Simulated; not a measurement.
# What PBE and PBE0 cost for Si6H

Si6H has 7 atoms, and is taken here with a charge of −1 and with spin multiplicity 1. A run at the PBE0-D4/def2-TZVPD level (267 basis functions) finished in 6.5 s, on 4 threads of an Arm Neoverse V2.

Neighbour distances: Si–Si 2.30 to 2.65 Å, Si–H 1.51 Å. Single points, computed with an electronic-structure code. Settings: def2-TZVPD (267 functions); no search from other starts. Hardware for each run: 4 threads of an Arm Neoverse V2.

| Method | Energy (hartree) | HOMO–LUMO gap (eV) | Wall time | Notes |
| --- | --- | --- | --- | --- |
| PBE-D4 | −1736.81104 | 1.01 | 3.6 s | started from an earlier run |
| BHLYP-D4 | −1737.61981 | 3.74 | 7.5 s | started from an earlier run |
| PBE0-D4 | −1736.94707 | 2.37 | 6.5 s |  |

No ratio to PBE-D4 is drawn for BHLYP-D4 or PBE0-D4, because of different settings or a start from an earlier run.

The PBE0-D4 run was launched with `dft run in.yaml --threads 4 --pin off --events-out ev --progress --plain --max-ram 4787MiB`.

Each time is the wall time of a single run on a shared host, where other jobs can slow it. The program was a development build of December 2026, and later builds may differ in speed. Results belong to these settings; their convergence is not shown here.
